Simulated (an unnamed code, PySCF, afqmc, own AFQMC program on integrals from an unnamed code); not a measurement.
# SiH4O: results and run times by method

SiH4O has 6 atoms, and is taken here as neutral and with spin multiplicity 1. A run at the CCSD(T)/def2-QZVPP level (247 basis functions) needed 3.4 s in the unnamed code, on one NVIDIA H100 GPU and 1 thread of an AMD EPYC 7R13 (Zen 3).

Neighbour distances: Si–O 1.65 Å, Si–H 1.48 to 1.49 Å, O–H 0.96 Å. The geometry need not be a minimum. Single points, computed with the unnamed code.

| Method | Basis | Energy (hartree) | Correlation energy (hartree) | HOMO–LUMO gap (eV) | Dipole (D) | Wall time | Hardware | Notes |
| --- | --- | --- | --- | --- | --- | --- | --- | --- |
| PBE | cc-pVDZ (52 functions) | −366.89402 | – | 6.58 | – | 0.66 s | 1 thread, Arm Neoverse V1 |  |
| revPBE | cc-pVDZ (52 functions) | −367.04833 | – | – | – | 0.66 s | 1 thread, Arm Neoverse V1 |  |
| r²SCAN | cc-pVDZ (52 functions) | −367.07078 | – | – | 1.33 | 1.9 s | 1 thread, Arm Neoverse V1 | also forces |
| HF | cc-pVDZ (52 functions) | −366.15229 | – | – | – | 1.3 s | 1 thread, Arm Neoverse V1 | unrestricted |
| B3LYP | cc-pVDZ (52 functions) | −367.16186 | – | – | – | 0.84 s | 1 thread, Arm Neoverse V1 |  |
| CAM-B3LYP | cc-pVDZ (52 functions) | −367.11592 | – | – | – | 0.96 s | 1 thread, Arm Neoverse V1 |  |
| PBE0 | cc-pVDZ (52 functions) | −366.93091 | – | 9.09 | 1.34 | 1.1 s | 1 thread, Arm Neoverse V1 | also forces |
| B2PLYP | cc-pVDZ (52 functions) | −366.94160 | – | – | – | 1.3 s | 1 thread, Arm Neoverse V1 | 6 frozen orbitals |
| MP2 | cc-pVDZ (52 functions) | −366.44847 | −0.29619 | – | – | 0.27 s | 1 thread, Arm Neoverse V1 | 6 frozen orbitals |
| RPA@PBE | cc-pVDZ (52 functions) | −366.63358 | −0.50267 | – | – | 1.3 s | 1 thread, Arm Neoverse V1 | 6 frozen orbitals |
| MRCISD+Q(2,2) | cc-pVDZ (52 functions) | −366.48000 | – | – | – | 2.8 s | 1 thread, Arm Neoverse V1 | frozen core |
| SC-NEVPT2(2,2) | cc-pVDZ (52 functions) | −366.44813 | – | – | – | 1.9 s | 1 thread, Arm Neoverse V1 | frozen core |
| CCSD(T) | cc-pVDZ (52 functions) | −366.48272 | −0.33044 | – | – | 1.9 s | 1 thread, Arm Neoverse V1 | 6 frozen orbitals; also forces |
| CCSD(T) | def2-QZVPP (247 functions) | −366.66399 | −0.44008 | – | – | 3.4 s | 1 × NVIDIA H100 + 1 thread, AMD EPYC 7R13 (Zen 3) | 6 frozen orbitals |
| BCCD(T) | cc-pVDZ (52 functions) | −366.48278 | −0.33049 | – | – | 0.78 s | 1 thread, Arm Neoverse V1 | 6 frozen orbitals |
| CCSDT | 6-31G (30 functions) | −366.24060 | −0.20219 | – | – | 7.0 s | 1 thread, AMD EPYC 7R43 (Zen 3) | 6 frozen orbitals; unrestricted |
| CCSDT(Q) | cc-pVDZ (52 functions) | −366.48396 | −0.33167 | – | – | 17 s | 1 thread, Arm Neoverse V1 | 6 frozen orbitals |

With matching settings and hardware, RPA@PBE/cc-pVDZ took about as long as B2PLYP/cc-pVDZ, SC-NEVPT2(2,2)/cc-pVDZ about 1.5 times as long and CCSDT(Q)/cc-pVDZ about 13 times as long. No ratio to B2PLYP/cc-pVDZ is drawn for some of the others, because of different hardware or settings or a very short run. CCSDT(Q)/cc-pVDZ lies 1.24 millihartree below CCSD(T)/cc-pVDZ.

Another geometry was used too. Neighbour distances: Si–O 1.67 Å, Si–H 1.49 to 1.50 Å, O–H 0.96 Å. Single point, run with afqmc (an in-house AFQMC program). Settings: def2-TZVP (92 functions); 14 correlated electrons; integrals made beforehand. AFQMC/CISD (phaseless, with the CISD trial state; statistical error 0.14 millihartree). Result: energy −366.60924 hartree.

Neighbour distances: Si–O 1.65 Å, Si–H 1.48 to 1.49 Å, O–H 0.96 Å. Single points, run with PySCF 2.14.0. Settings: STO-3G (18 functions).

| Method | Energy (hartree) | Correlation energy (hartree) | HOMO–LUMO gap (eV) | Dipole (D) | Notes |
| --- | --- | --- | --- | --- | --- |
| PBE | −362.43376 | – | 8.54 | 1.14 |  |
| r²SCAN | −362.63857 | – | 9.55 | 1.16 |  |
| HF | −361.76230 | – | 22.60 | 1.28 |  |
| B3LYP | −362.69350 | – | 11.35 | 1.16 |  |
| B2PLYP | −362.43467 | – | – | – | 6 frozen orbitals |
| MP2 | −361.83722 | −0.07492 | – | – | 6 frozen orbitals |
| CISD | −361.86057 | −0.09828 | – | – | 6 frozen orbitals |
| CCSD(T) | −361.86638 | −0.10408 | – | – | 6 frozen orbitals |
| CCSDT | −361.86675 | −0.10445 | – | – | 6 frozen orbitals |

CCSDT lies 0.37 millihartree below CCSD(T).

The geometry is the same as just above. Single points, computed with the unnamed code.

| Method | Basis | Energy (hartree) | HOMO–LUMO gap (eV) | Wall time | Hardware | Notes |
| --- | --- | --- | --- | --- | --- | --- |
| revPBE | cc-pVTZ (120 functions) | −367.10280 | 6.54 | 6.9 s | 1 thread, Arm Neoverse V1 |  |
| full CI | STO-3G (18 functions) | −361.86675 | – | 2.5 s | 1 thread, Arm Neoverse V2 | 6 frozen orbitals |

No ratio is drawn from the two times, since the runs differ in hardware and settings.

The CCSD(T)/def2-QZVPP run was launched with `dft run in.yaml --threads 1 --pin off --events-out ev --progress --plain --max-ram 16896MiB --backend cuda --devices 0, --max-vram 18GiB`.

Times are wall-clock times, each measured once on a host shared with other jobs, which makes it rough. Other jobs may have used the GPU too. The times of the unnamed code are those of a development build of December 2026. Unless noted, its times include a search for a lower state from other starts. The results hold for the settings shown, and need not be converged.
